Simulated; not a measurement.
Timings for CH4NSi: PBE, CCSD(T) and more

CH4NSi has 7 atoms, and is taken here with a charge of +1 and with spin multiplicity 1. A run at the CCSD(T)/def2-TZVPP level (160 basis functions) took 61 s, on 2 threads of an Intel Xeon at 2.5 GHz. Every run below took under five minutes.

Neighbour distances: Si–C 1.93 Å, C–N 1.14 Å, Si–H 1.47 Å, N–H 1.01 Å. Single points, run with an electronic-structure code. Settings: def2-TZVPP (160 functions). Each one ran with 2 threads of an Intel Xeon at 2.5 GHz.

Method     Energy (hartree)  Correlation energy (hartree)  HOMO–LUMO gap (eV)  Wall time  Notes
PBE-D4     −384.21912        –                             –                   9.1 s
r²SCAN-D4  −384.40298        –                             –                   13 s
B3LYP-D4   −384.51968        –                             –                   9.7 s
PBE0-D4    −384.25054        –                             8.49                10 s
ωB97M-V    −384.42795        –                             –                   26 s
CCSD(T)    −383.85344        −0.50140                      –                   61 s       7 frozen orbitals

No ratio to PBE-D4 is drawn for the higher levels, because of possibly different loads on the hosts. A busy host probably lengthened several of these runs.

The CCSD(T) run was launched with:
    dft run in.yaml --threads 2 --pin off --events-out ev --progress --plain --max-ram 4352MiB

Times are wall-clock times, each measured once on a shared host, where other jobs can slow it. The times of the program are those of a development build of December 2026. Unless noted, its times include a search for a lower state from other starts. Results belong to these settings; their convergence is not shown here.
